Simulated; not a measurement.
# La2O: results and run times by method

The system is a crystal of composition La2O. A run at the r²SCAN level (3 atoms, 10×10×8 k mesh) took 10 s, on 1 thread of an Intel Xeon 6975P-C (Granite Rapids). Every run below took under a minute.

Cell: 3 atoms, space group P4/mmm, edges of 3.678, 3.678 and 5.150 Å, angles of 90°, 23.22 Å³ per atom. Single points with forces and stress, run with an electronic-structure code. Settings: a 10×10×8 k mesh; no spin polarisation. Hardware for each run: 1 thread of an Intel Xeon 6975P-C (Granite Rapids).
- PBE (plane waves to 420 eV with PAW; also bands on a path, DOS, Bader charges, populations and fields on a grid): 21 s; no gap, pressure 0.0 GPa
- r²SCAN (plane waves to 500 eV with PAW): 10 s; no gap, pressure −0.4 GPa

No ratio is drawn from the two times, since the runs differ in settings.

The r²SCAN run was launched with `dft run input.yaml --threads 1 --pin off --max-ram 2560MiB --backend cpu --events-out ev --progress --plain --runs-dir out`.

Each time is the wall time of a single run on a host shared with other jobs, which makes it rough. The times of the program are those of a development build of December 2026. The results hold for the settings shown, and need not be converged.
